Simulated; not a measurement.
Timings for Pt3N: PBE, RPA@PBE and more

Pt3N has 4 atoms, and is taken here with a charge of +1 and with spin multiplicity 5, which need not be its ground state. A run at the RPA@PBE/def2-TZVP level (151 basis functions) needed 14 s, on 4 threads of an Arm Neoverse V1, building on an earlier run. Every run below took under five minutes.

Neighbour distances: Pt–Pt 2.53 to 3.19 Å, Pt–N 1.84 Å. Single points, computed with an electronic-structure code. Settings: def2-TZVP (151 functions); unrestricted; no search from other starts; core potential; started from an earlier run. Hardware for each run: 4 threads of an Arm Neoverse V1.

Method     Energy (hartree)  Correlation energy (hartree)  Wall time  Notes
PBE-D4     −412.57087        –                             14 s
revPBE-D4  −412.74939        –                             14 s
r²SCAN-D4  −412.60513        –                             43 s
B3LYP-D4   −412.58252        –                             45 s
PBE0-D4    −412.36416        –                             17 s
ωB97M-V    −412.12891        –                             85 s
RPA@PBE    −411.26979        −2.06356                      14 s       1 frozen orbital

No ratio to PBE-D4 is drawn for the higher levels, because of a start from an earlier run.

The RPA@PBE run was launched with:
    dft run in.yaml --threads 4 --pin off --events-out ev --progress --plain --max-ram 3916MiB

Each time is the wall time of a single run on a shared host, where other jobs can slow it. The times of the program are those of a development build of December 2026. The results hold for the settings shown, and need not be converged.
